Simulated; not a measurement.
# What PBE0 and CCSD(T) cost for C2NSi

C2NSi (SMILES [C-]#[N+]C#[Si+]) has 4 atoms, and is taken here with a charge of +1 and with spin multiplicity 3, which need not be its ground state. A run at the CCSD(T)/def2-TZVPP level (135 basis functions) finished in 12 s, on 2 threads of an Arm Neoverse V1. Every run below took under a minute.

Neighbour distances: Si–C 1.79 Å, C–N 1.23 to 1.25 Å. Single points, computed with an electronic-structure code. Settings: unrestricted. Each run used 2 threads of an Arm Neoverse V1.
- PBE0 (def2-TZVPD, 154 functions; also forces): 8.4 s; energy −419.73229 hartree
- CCSD(T) (def2-TZVPP, 135 functions; 8 frozen orbitals): 12 s; energy −419.28688 hartree, correlation energy −0.54353 hartree

No cost ratio is given, since the runs differ in settings.

The CCSD(T)/def2-TZVPP run was launched with `dft run input.yaml --threads 2 --pin off --max-ram 4350MiB --events-out events.jsonl --progress --plain --runs-dir runs`.

Each time is the wall time of a single run on a shared host, where other jobs can slow it. The program was a development build of December 2026, and later builds may differ in speed. Unless noted, its times include a search for a lower state from other starts. Results belong to these settings; their convergence is not shown here.
